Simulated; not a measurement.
# How long does PBE0 take for C11H6MoO3?

C11H6MoO3 has 21 atoms, and is taken here with a charge of +1 and with spin multiplicity 2. A run at the PBE0-D4/def2-TZVP level (510 basis functions) needed 7.0 s, on one NVIDIA H100 GPU and 2 threads of an AMD EPYC 7R13 (Zen 3). Every run below took under a minute.

Neighbour distances: Mo–C 1.97 to 2.38 Å, C–O 1.17 Å, C–C 1.23 to 1.45 Å, C–H 1.08 to 1.10 Å. Single points, run with an electronic-structure code. Settings: def2-TZVP (510 functions); unrestricted; no search from other starts; density fitting; core potential. Each one ran with one NVIDIA H100 GPU and 2 threads of an AMD EPYC 7R13 (Zen 3).
- PBE-D4 (started from an earlier run): 6.0 s; energy −716.00031 hartree
- B97M-V (started from an earlier run): 9.0 s; energy −716.64894 hartree
- r²SCAN-D4 (started from an earlier run): 8.0 s; energy −716.39193 hartree
- BHLYP-D4 (started from an earlier run): 6.5 s; energy −716.19221 hartree
- PBE0-D4: 7.0 s; energy −715.94518 hartree
- ωB97M-V (started from an earlier run): 19 s; energy −716.39292 hartree

No ratio to PBE-D4 is drawn for the higher levels, because of different settings or a start from an earlier run.

The PBE0-D4 run was launched with `dft run in.yaml --threads 2 --pin off --events-out ev --progress --plain --max-ram 20480MiB --backend cuda --devices 0, --max-vram 18GiB`.

Each time is the wall time of a single run on a host shared with other jobs, which makes it rough. Other jobs may have used the GPU too. The program was a development build of December 2026, and later builds may differ in speed. Results belong to these settings; their convergence is not shown here.
